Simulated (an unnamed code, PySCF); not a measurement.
# How long does CCSD(T) take for C3H5BF2Se?

C3H5BF2Se (SMILES FB(F)C1CC[Se]1) has 12 atoms, and is taken here as neutral and with spin multiplicity 1. A run at the CCSD(T)/def2-SVP level (141 basis functions) needed 19 s in the unnamed code, on 4 threads of an Intel Xeon Platinum 8375C (Ice Lake).

Neighbour distances include: C–Se 2.00 to 2.04 Å, B–F 1.34 Å, C–C 1.54 Å, B–C 1.56 Å. Single points, computed with the unnamed code. Each one ran with 4 threads of an Intel Xeon Platinum 8375C (Ice Lake).

| Method | Basis | Energy (hartree) | Correlation energy (hartree) | Wall time | Notes |
| --- | --- | --- | --- | --- | --- |
| MP2 | def2-TZVPP (304 functions) | −2741.53810 | −1.36732 | 6.0 s | 15 frozen orbitals |
| CCSD(T) | def2-SVP (141 functions) | −2740.63389 | −1.16723 | 19 s | 15 frozen orbitals |

No cost ratio is given, since the runs differ in settings.

Another geometry was used too. Neighbour distances include: C–Se 1.99 to 2.03 Å, B–F 1.32 Å, C–C 1.53 to 1.54 Å, B–C 1.56 Å. TDDFT calculation with polarisability and fields on a grid, computed with PySCF 2.14.0 (with in-house routines). Settings: def2-SVPD (207 functions); density fitting; PBE0 (6 singlets and 2 triplets). Result: lowest singlet excitation 3.48 eV, HOMO–LUMO gap 5.06 eV.

Another geometry was used too. Neighbour distances include: C–Se 1.99 to 2.04 Å, B–F 1.32 Å, C–C 1.53 to 1.54 Å, B–C 1.56 Å. Single point, run with the unnamed code. Settings: def2-SVP (141 functions); no search from other starts. r²SCAN-D4 took 1.2 s on 4 threads of an Intel Xeon Platinum 8375C (Ice Lake). Result: energy −2742.80160 hartree.

The CCSD(T)/def2-SVP run was launched with `dft run input.yaml --threads 4 --pin off --max-ram 7830MiB --events-out events.jsonl --progress --plain --runs-dir runs`.

Times are wall-clock times, each measured once on a shared host, where other jobs can slow it. The times of the unnamed code are those of a development build of December 2026. Unless noted, its times include a search for a lower state from other starts. Results belong to these settings; their convergence is not shown here.
